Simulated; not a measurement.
How long does HSE06 take for Ga32Sb31?

The system is a supercell of composition Ga32Sb31 with a charge of −1 per cell. A run at the HSE06 level (63 atoms, 1×1×1 shifted k mesh) finished in 1.9 min, on one NVIDIA H100 GPU and 4 threads of an AMD EPYC 7R13 (Zen 3). Every run below took under five minutes.

Cell: 63 atoms, edges of 12.227 Å, angles of 90°, 29.01 Å³ per atom. Single point with forces, populations, fields on a grid and analysis of states, computed with an electronic-structure code. Settings: plane waves to 420 eV with PAW; a 1×1×1 shifted k mesh; no spin polarisation; symmetry off. HSE06 took 1.9 min on one NVIDIA H100 GPU and 4 threads of an AMD EPYC 7R13 (Zen 3). Result: largest force 0.393 eV/Å.

At one k point in this cell, the results of HSE06 may be off.

Starting cell: 63 atoms, edges of 12.227 Å, angles of 90°, 29.01 Å³ per atom. Its atoms' positions may differ from those above. Relaxation of the atoms, computed with an electronic-structure code. Further output: populations. Settings: plane waves to 420 eV with PAW; a 1×1×1 shifted k mesh; no spin polarisation; symmetry off. PBEsol took 32 s on one NVIDIA H100 GPU and 4 threads of an AMD EPYC 7R13 (Zen 3). Result: gap 0.57 eV.

The HSE06 run was launched with:
    dft run in.yaml --threads 4 --pin off --max-ram 61750MiB --runs-dir r --events-out ev --progress --plain --backend cuda --devices 0, --max-vram 37GiB

Each time is the wall time of a single run on a shared host, where other jobs can slow it. Other jobs may have used the GPU too. The times of the program are those of a development build of December 2026. Gaps lie between the cell's highest filled and lowest empty level on the k mesh. Results belong to these settings; their convergence is not shown here.
